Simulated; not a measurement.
# Timings for Mg64O63F: PBEsol and HSE06

The system is a supercell of composition Mg64O63F with a charge of −1 per cell. A run at the HSE06 level (128 atoms, 1×1×1 shifted k mesh) finished in 89 s, on one NVIDIA GB300 GPU and 8 threads of an Arm Neoverse V2. Every run below took under five minutes.

Cell: 128 atoms, edges of 11.920 Å, angles of 60°, 9.36 Å³ per atom. Single point with forces, populations and analysis of states, computed with an electronic-structure code. Settings: plane waves to 420 eV with PAW; a 1×1×1 shifted k mesh; no spin polarisation; symmetry off. HSE06 took 89 s on one NVIDIA GB300 GPU and 8 threads of an Arm Neoverse V2. Result: gap 1.56 eV, largest force 0.068 eV/Å.

At one k point in this cell, the results of HSE06 may be off.

Starting cell: 128 atoms, edges of 11.920 Å, angles of 60°, 9.36 Å³ per atom. Its atoms' positions may differ from those above. Relaxation of the atoms, run with an electronic-structure code. Further output: populations. Settings: plane waves to 420 eV with PAW; a 1×1×1 shifted k mesh; no spin polarisation; symmetry off. PBEsol took 11 s on one NVIDIA GB300 GPU and 8 threads of an Arm Neoverse V2. Result: gap 1.38 eV.

The HSE06 run was launched with `dft run in.yaml --threads 8 --pin off --max-ram 118750MiB --runs-dir r --events-out ev --progress --plain --backend cuda --devices 0,`.

Times are wall-clock times, each measured once on a shared host, where other jobs can slow it. Other jobs may have used the GPU too. The times of the program are those of a development build of December 2026. Gaps lie between the cell's highest filled and lowest empty level on the k mesh. The results hold for the settings shown, and need not be converged.
